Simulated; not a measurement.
# What PBE and r²SCAN cost for GaAl2BAs4

The system is a crystal of composition GaAl2BAs4. A relaxation of cell and atoms at the r²SCAN level (16 atoms, 6×6×6 k mesh) finished in 11 min, on 2 threads of an Intel Xeon 6975P-C (Granite Rapids).

Starting cell: 16 atoms, space group Pm, edges of 7.771 Å, angles of 59.4°, 20.48 Å³ per atom. Relaxation of cell and atoms, computed with an electronic-structure code. Settings: plane waves to 500 eV with PAW; a 6×6×6 k mesh; no spin polarisation. r²SCAN took 11 min on 2 threads of an Intel Xeon 6975P-C (Granite Rapids). Result: relaxed volume 20.51 Å³/atom, gap 0.64 eV.

Starting cell: 16 atoms, space group Pm, edges of 7.843 Å, angles of 59.4°, 21.03 Å³ per atom. Relaxation of cell and atoms, computed with an electronic-structure code. Settings: plane waves to 420 eV with PAW; a 6×6×6 k mesh; no spin polarisation. PBE took 15 min on 2 threads of an Intel Xeon Platinum 8259CL (Cascade Lake). Result: relaxed volume 21.05 Å³/atom, gap 0.26 eV.

The r²SCAN run was launched with `dft run input.yaml --threads 2 --pin off --max-ram 5120MiB --backend cpu --events-out ev --progress --plain --runs-dir out`.

Times are wall-clock times, each measured once on a host shared with other jobs, which makes it rough. The program was a development build of December 2026, and later builds may differ in speed. Gaps are read on the k mesh, which can miss the band edges. Results belong to these settings; their convergence is not shown here.
